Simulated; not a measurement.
# How long does HSE06 take for Hf7ZnO15?

The system is a supercell of composition Hf7ZnO15. A run at the HSE06 level (23 atoms, 1×1×1 shifted k mesh) finished in 30 s, on 8 threads of an Arm Neoverse V1, building on an earlier run. Every run below took under a minute.

Cell: 23 atoms, edges of 7.471, 6.784 and 7.336 Å, angles of 63.8°, 65.7° and 61.7°, 12.35 Å³ per atom. Single points with forces, computed with an electronic-structure code. Settings: a 1×1×1 shifted k mesh; no spin polarisation. Hardware for each run: 8 threads of an Arm Neoverse V1.

| Method | Basis | Gap (eV) | Largest force (eV/Å) | Wall time | Notes |
| --- | --- | --- | --- | --- | --- |
| PBE | PAW (an earlier set), 550 eV | 3.51 | 0.016 | 4.7 s |  |
| r²SCAN | PAW (an earlier set), 500 eV | 3.86 | 0.182 | 6.6 s |  |
| HSE06 | PAW (an earlier set), 420 eV | 5.00 | 0.280 | 30 s | started from an earlier run; also populations and analysis of states |

No ratio to PBE is drawn for r²SCAN or HSE06, since the runs differ in settings.

The HSE06 run was launched with `dft run input.yaml --threads 8 --pin off --max-ram 18841MiB --backend cpu --events-out ev --progress --plain --runs-dir out`.

Each time is the wall time of a single run on a host shared with other jobs, which makes it rough. The program was a development build of December 2026, and later builds may differ in speed. Gaps lie between the cell's highest filled and lowest empty level on the k mesh. The 1×1×1 mesh is coarse, and a denser one would cost more. The results hold for the settings shown, and need not be converged.
